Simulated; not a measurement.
# ZrO2 at 4 levels of theory: results, times and hardware

The system is a crystal of composition ZrO2. A run at the HSE06 level (3 atoms, 6×6×4 k mesh) needed 28 s, on 2 threads of an Arm Neoverse V1. Every run below took under a minute.

Cell: 3 atoms, space group P-3m1, edges of 3.276, 3.276 and 5.590 Å, angles of 90°, 90° and 120°, 17.32 Å³ per atom. Single points with forces, stress, populations and fields on a grid, computed with an electronic-structure code. Settings: no spin polarisation. Each run used 2 threads of an Arm Neoverse V1.

| Method | Basis | k mesh | Gap (eV) | Pressure (GPa) | Largest force (eV/Å) | Wall time | Notes |
| --- | --- | --- | --- | --- | --- | --- | --- |
| PBE | PAW, 420 eV | 12×12×6 | 4.30 | 0.0 | 0.004 | 22 s | also bands on a path, DOS and Bader charges |
| r²SCAN | PAW, 500 eV | 12×12×6 | 4.81 | −2.1 | 0.236 | 8.6 s |  |
| HSE06 | PAW, 420 eV | 6×6×4 | 5.94 | −3.7 | 0.471 | 28 s |  |

No ratio to PBE is drawn for r²SCAN or HSE06, since the runs differ in settings.

Starting cell: 3 atoms, space group P-3m1, edges of 3.247, 3.247 and 5.145 Å, angles of 90°, 90° and 120°, 15.66 Å³ per atom. Relaxation of cell and atoms, run with an electronic-structure code. Settings: plane waves to 500 eV with PAW; a 12×12×4 k mesh; no spin polarisation. r²SCAN+rVV10 took 32 s on 2 threads of an Arm Neoverse V2. Result: relaxed volume 14.01 Å³/atom, gap 4.40 eV.

The HSE06 run was launched with `dft run input.yaml --threads 2 --pin off --max-ram 2662MiB --backend cpu --events-out ev --progress --plain --runs-dir out`.

Each time is the wall time of a single run on a shared host, where other jobs can slow it. The program was a development build of December 2026, and later builds may differ in speed. Gaps are read on the k mesh, which can miss the band edges. Results belong to these settings; their convergence is not shown here.
